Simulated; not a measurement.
# What HF and r²SCAN cost for BGeSiH5

BGeSiH5 (SMILES [BH2][GeH2][SiH]) has 8 atoms, and is taken here as neutral and with spin multiplicity 1. A run at the r²SCAN-D4/def2-SVP level (89 basis functions) needed 1.4 s, on 2 threads of an Arm Neoverse V2.

Neighbour distances include: Ge–Si 2.38 Å, B–Ge 1.97 Å, Ge–H 1.52 Å, Si–H 1.50 Å. Single points, computed with an electronic-structure code. Hardware for each run: 2 threads of an Arm Neoverse V2.

| Method | Basis | Energy (hartree) | Wall time | Notes |
| --- | --- | --- | --- | --- |
| r²SCAN-D4 | def2-SVP (89 functions) | −2393.80838 | 1.4 s | no search from other starts |
| HF | STO-3G (37 functions) | −2364.56081 | 0.12 s |  |

No ratio is drawn from the two times, since the runs differ in settings.

The r²SCAN-D4/def2-SVP run was launched with `dft run input.yaml --threads 2 --pin off --max-ram 4350MiB --events-out events.jsonl --progress --plain --runs-dir runs`.

Each time is the wall time of a single run on a shared host, where other jobs can slow it. The times of the program are those of a development build of December 2026. Unless noted, its times include a search for a lower state from other starts. Results belong to these settings; their convergence is not shown here.
